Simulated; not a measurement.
What PBE and full CI cost for BeH3

BeH3 has 4 atoms, and is taken here with a charge of +1 and with spin multiplicity 3, which need not be its ground state. A run at the full CI/cc-pVTZ level (72 basis functions) took 15 s, on 1 thread of an AMD EPYC 7B13 (Zen 3). Every run below took under a minute.

Neighbour distances: Be–H 1.32 Å. No bond of normal length joins BeH, H and H, which come within 0.78 Å. Single points, computed with an electronic-structure code.

Method               Basis                       Energy (hartree)  Correlation energy (hartree)  Wall time  Hardware                         Notes
LDA                  cc-pVTZ (72 functions)      −15.71100         –                             0.70 s     1 thread, AMD EPYC 7B13 (Zen 3)  unrestricted
PBE                  cc-pVTZ (72 functions)      −15.93046         –                             1.5 s      1 thread, AMD EPYC 7B13 (Zen 3)  unrestricted
r²SCAN               cc-pVTZ (72 functions)      −15.96215         –                             1.6 s      1 thread, AMD EPYC 7B13 (Zen 3)  unrestricted; also forces
HF                   cc-pVTZ (72 functions)      −15.84735         –                             0.69 s     1 thread, AMD EPYC 7B13 (Zen 3)  unrestricted
B3LYP                cc-pVTZ (72 functions)      −15.97875         –                             1.4 s      1 thread, AMD EPYC 7B13 (Zen 3)  unrestricted
PBE0                 cc-pVTZ (72 functions)      −15.93825         –                             1.2 s      1 thread, AMD EPYC 7B13 (Zen 3)  unrestricted; also forces
ωB97M-V              cc-pVTZ (72 functions)      −15.93238         –                             7.0 s      1 thread, AMD EPYC 7B13 (Zen 3)  unrestricted; also forces
PBE-QIDH             cc-pVTZ (72 functions)      −15.92991         –                             2.2 s      1 thread, AMD EPYC 7B13 (Zen 3)  1 frozen orbital; unrestricted
RPA@PBE              cc-pVTZ (72 functions)      −15.97440         −0.13163                      2.3 s      1 thread, AMD EPYC 7B13 (Zen 3)  1 frozen orbital; unrestricted
FIC-NEVPT4(SD)(4,3)  def2-TZVP (37 functions)    −15.88951         –                             0.45 s     1 thread, AMD EPYC 7B13 (Zen 3)  frozen core; restricted open-shell; scalar-relativistic
CCSD(T)              cc-pVTZ (72 functions)      −15.90019         −0.05284                      10 s       1 thread, AMD EPYC 7B13 (Zen 3)  1 frozen orbital; unrestricted; also forces
CCSD(T)              def2-QZVPP (126 functions)  −15.90304         −0.05403                      11 s       4 threads, Arm Neoverse V1       1 frozen orbital; unrestricted
CCSDT                STO-3G (8 functions)        −15.64308         −0.02401                      0.76 s     1 thread, AMD EPYC 7B13 (Zen 3)  no frozen orbitals; unrestricted
CCSDT(Q)             cc-pVTZ (72 functions)      −15.90036         −0.05301                      31 s       1 thread, AMD EPYC 7B13 (Zen 3)  1 frozen orbital; unrestricted
full CI              cc-pVTZ (72 functions)      −15.90033         –                             15 s       1 thread, AMD EPYC 7B13 (Zen 3)  1 frozen orbital; restricted open-shell

No ratio to PBE/cc-pVTZ is drawn for the higher levels, because of different hardware or settings or searches for a lower state. CCSDT(Q)/cc-pVTZ lies 0.17 millihartree below CCSD(T)/cc-pVTZ.

The full CI/cc-pVTZ run was launched with:
    dft run in.yaml --threads 1 --pin off --events-out ev --progress --plain --max-ram 2393MiB

Times are wall-clock times, each measured once on a shared host, where other jobs can slow it. The program was a development build of December 2026, and later builds may differ in speed. Unless noted, its times include a search for a lower state from other starts. The results hold for the settings shown, and need not be converged.
